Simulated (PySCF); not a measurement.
How long does B3LYP take for C5H6O2?

C5H6O2 (SMILES COC1=CC(=O)C1) has 13 atoms, and is taken here as neutral and with spin multiplicity 1. An NMR calculation at the B3LYP/pcSseg-1 level (149 basis functions) needed 11 s in PySCF, on 1 thread of an Arm Neoverse V2. Every run below took under a minute.

Neighbour distances: C–O 1.20 to 1.42 Å, C–C 1.36 to 1.56 Å, C–H 1.07 to 1.09 Å. NMR calculations, run with PySCF 2.14.0 (with in-house routines). Settings: pcSseg-1 (149 functions); density fitting. Each one ran with 1 thread of an Arm Neoverse V2.

Method  Mean C shielding (ppm)  Mean H shielding (ppm)  HOMO–LUMO gap (eV)  Wall time  Notes
B3LYP   62.0                    27.95                   5.83                11 s
HSE06   67.0                    27.82                   5.52                23 s       also field gradients
PBE0    67.8                    27.82                   6.31                15 s       also field gradients and fields on a grid

No ratio to B3LYP is drawn for HSE06 or PBE0, since the runs differ in settings.

Times are wall-clock times, each measured once on a host shared with other jobs, which makes it rough. The results hold for the settings shown, and need not be converged.
